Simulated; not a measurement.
# Timings for ZrAg: PBE and r²SCAN

The system is a crystal of composition ZrAg. A relaxation of cell and atoms at the r²SCAN level (4 atoms, 14×14×8 k mesh) took 4.9 min, on 1 thread of an Arm Neoverse V2. Every run below took under ten minutes.

Starting cell: 4 atoms, space group P4/nmm, edges of 3.483, 3.483 and 6.601 Å, angles of 90°, 20.02 Å³ per atom. Relaxations of cell and atoms, computed with an electronic-structure code. Settings: a 14×14×8 k mesh; no spin polarisation.

| Method | Basis | Relaxed volume (Å³/atom) | Gap (eV) | Wall time | Hardware |
| --- | --- | --- | --- | --- | --- |
| PBE | PAW, 420 eV | 20.28 | none | 2.6 min | 1 thread, Intel Xeon at 2.7 GHz |
| r²SCAN | PAW, 500 eV | 20.00 | none | 4.9 min | 1 thread, Arm Neoverse V2 |

No ratio is drawn from the two times, since the runs differ in hardware and settings.

The r²SCAN run was launched with `dft run input.yaml --threads 1 --pin off --max-ram 2560MiB --backend cpu --events-out ev --progress --plain --runs-dir out`.

Each time is the wall time of a single run on a host shared with other jobs, which makes it rough. The times of the program are those of a development build of December 2026. Results belong to these settings; their convergence is not shown here.
